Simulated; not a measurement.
# How long does r²SCAN take for BiCl3?

The system is a crystal of composition BiCl3. A run at the r²SCAN level (8 atoms, 6×6×4 k mesh) needed 18 s, on 1 thread of an Intel Xeon 6975P-C (Granite Rapids). Every run below took under five minutes.

Starting cell: 8 atoms, space group P6_3, edges of 6.822, 6.822 and 6.381 Å, angles of 90°, 90° and 120°, 32.15 Å³ per atom. Relaxation of cell and atoms, computed with an electronic-structure code. Settings: plane waves to 420 eV with PAW; a 6×6×4 k mesh; no spin polarisation. PBE took 73 s on 1 thread of an Intel Xeon 6975P-C (Granite Rapids). Result: relaxed volume 31.14 Å³/atom, gap 2.33 eV.

Another cell: 8 atoms, space group P6_3, edges of 6.759, 6.759 and 6.296 Å, angles of 90°, 90° and 120°, 31.14 Å³ per atom. Single point with forces and stress, computed with an electronic-structure code. Settings: plane waves to 500 eV with PAW; a 6×6×4 k mesh; no spin polarisation. r²SCAN took 18 s on 1 thread of an Intel Xeon 6975P-C (Granite Rapids). Result: gap 2.66 eV, pressure −1.2 GPa, largest force 0.070 eV/Å.

The r²SCAN run was launched with `dft run input.yaml --threads 1 --pin off --max-ram 2560MiB --backend cpu --events-out ev --progress --plain --runs-dir out`.

Times are wall-clock times, each measured once on a host shared with other jobs, which makes it rough. The times of the program are those of a development build of December 2026. Gaps are read on the k mesh, which can miss the band edges. The results hold for the settings shown, and need not be converged.
